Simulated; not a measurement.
# How long does r²SCAN take for ZnSiP2?

The system is a periodic cell of composition ZnSiP2. A run at the r²SCAN level (64 atoms, 1×1×1 shifted k mesh) finished in 15 s, on one NVIDIA H100 GPU and 2 threads of an AMD EPYC 7R13 (Zen 3). Every run below took under a minute.

Cell: 64 atoms, space group P1, edges of 10.705, 10.705 and 10.591 Å, angles of 90°, 18.96 Å³ per atom. Single points with forces, populations and analysis of states, computed with an electronic-structure code. Settings: a 1×1×1 shifted k mesh; no spin polarisation; symmetry off. Each one ran with one NVIDIA H100 GPU and 2 threads of an AMD EPYC 7R13 (Zen 3).
- PBE (plane waves to 420 eV with PAW): 6.8 s; gap 1.26 eV, largest force 7.393 eV/Å
- r²SCAN (plane waves to 500 eV with PAW; also fields on a grid): 15 s; gap 1.50 eV, largest force 7.595 eV/Å

No cost ratio is given, since the runs differ in settings. The forces show that the atoms are well away from equilibrium.

The r²SCAN run was launched with `dft run in.yaml --threads 2 --pin off --max-ram 19000MiB --runs-dir r --events-out ev --progress --plain --backend cuda --devices 0, --max-vram 18GiB`.

Times are wall-clock times, each measured once on a host shared with other jobs, which makes it rough. Other jobs may have used the GPU too. The times of the program are those of a development build of December 2026. Gaps are read on the k mesh, which can miss the band edges. The results hold for the settings shown, and need not be converged.
